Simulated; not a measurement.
# Al48N48F: results and run times by method

The system is a supercell of composition Al48N48F with a charge of −1 per cell. A run at the HSE06 level (97 atoms, 1×1×1 shifted k mesh) took 1.9 min, on 8 threads of an Intel Xeon Platinum 8375C (Ice Lake). Every run below took under five minutes.

Cell: 97 atoms, edges of 10.842, 10.842 and 10.035 Å, angles of 90°, 90° and 120°, 10.53 Å³ per atom. Single points with forces, run with an electronic-structure code. Settings: a 1×1×1 shifted k mesh; no spin polarisation. Each run used 8 threads of an Intel Xeon Platinum 8375C (Ice Lake).

| Method | Basis | Gap (eV) | Largest force (eV/Å) | Wall time |
| --- | --- | --- | --- | --- |
| r²SCAN | PAW (an earlier set), 500 eV | 5.27 | 0.233 | 16 s |
| HSE06 | PAW (an earlier set), 420 eV | 6.13 | 0.194 | 1.9 min |

No cost ratio is given, since the runs differ in settings.

The HSE06 run was launched with `dft run input.yaml --threads 8 --pin off --max-ram 19783MiB --backend cpu --events-out ev --progress --plain --runs-dir out`.

Each time is the wall time of a single run on a shared host, where other jobs can slow it. The times of the program are those of a development build of December 2026. Gaps lie between the cell's highest filled and lowest empty level on the k mesh. The results hold for the settings shown, and need not be converged.
